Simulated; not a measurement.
How long does r²SCAN take for C2H2OSn?

C2H2OSn (SMILES OC=[C]=[Sn]) has 6 atoms, and is taken here as neutral and with spin multiplicity 1. A run at the r²SCAN-D4/def2-SVP level (78 basis functions) finished in 1.2 s, on 2 threads of an Intel Xeon at 2.7 GHz. Every run below took under ten seconds.

Neighbour distances include: Sn–C 1.98 Å, C–O 1.35 Å, C–C 1.33 Å, O–H 0.97 Å. Single points, run with an electronic-structure code. Each run used 2 threads of an Intel Xeon at 2.7 GHz.

Method     Basis                    Energy (hartree)  Wall time  Notes
r²SCAN-D4  def2-SVP (78 functions)  −366.73416        1.2 s      no search from other starts; core potential
HF         STO-3G (44 functions)    −6112.94075       0.60 s

No cost ratio is given, since the runs differ in settings.

The r²SCAN-D4/def2-SVP run was launched with:
    dft run input.yaml --threads 2 --pin off --max-ram 4350MiB --events-out events.jsonl --progress --plain --runs-dir runs

Each time is the wall time of a single run on a shared host, where other jobs can slow it. The program was a development build of December 2026, and later builds may differ in speed. Unless noted, its times include a search for a lower state from other starts. Results belong to these settings; their convergence is not shown here.
